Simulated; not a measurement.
# How long does CAM-B3LYP take for C4H8F2?

C4H8F2 has 14 atoms, and is taken here with a charge of +1 and with spin multiplicity 2. A run at the CAM-B3LYP-D3(BJ)-ATM/6-31++G** level (156 basis functions) took 9.0 s, on 4 threads of an Intel Xeon 6975P-C (Granite Rapids). Every run below took under a minute.

Neighbour distances: C–F 1.36 Å, C–C 1.51 to 1.52 Å, C–H 1.09 to 1.10 Å. Single points, computed with an electronic-structure code. Settings: unrestricted. Each one ran with 4 threads of an Intel Xeon 6975P-C (Granite Rapids).

| Method | Basis | Energy (hartree) | Wall time | Notes |
| --- | --- | --- | --- | --- |
| HF | def2-TZVP (234 functions) | −354.73410 | 16 s |  |
| CAM-B3LYP-D3(BJ)-ATM | 6-31++G** (156 functions) | −356.40099 | 9.0 s | also forces |

No ratio is drawn from the two times, since the runs differ in settings.

The CAM-B3LYP-D3(BJ)-ATM/6-31++G** run was launched with `dft run in.yaml --threads 4 --pin off --events-out ev --progress --plain --max-ram 11315MiB`.

Times are wall-clock times, each measured once on a host shared with other jobs, which makes it rough. The times of the program are those of a development build of December 2026. Unless noted, its times include a search for a lower state from other starts. Results belong to these settings; their convergence is not shown here.
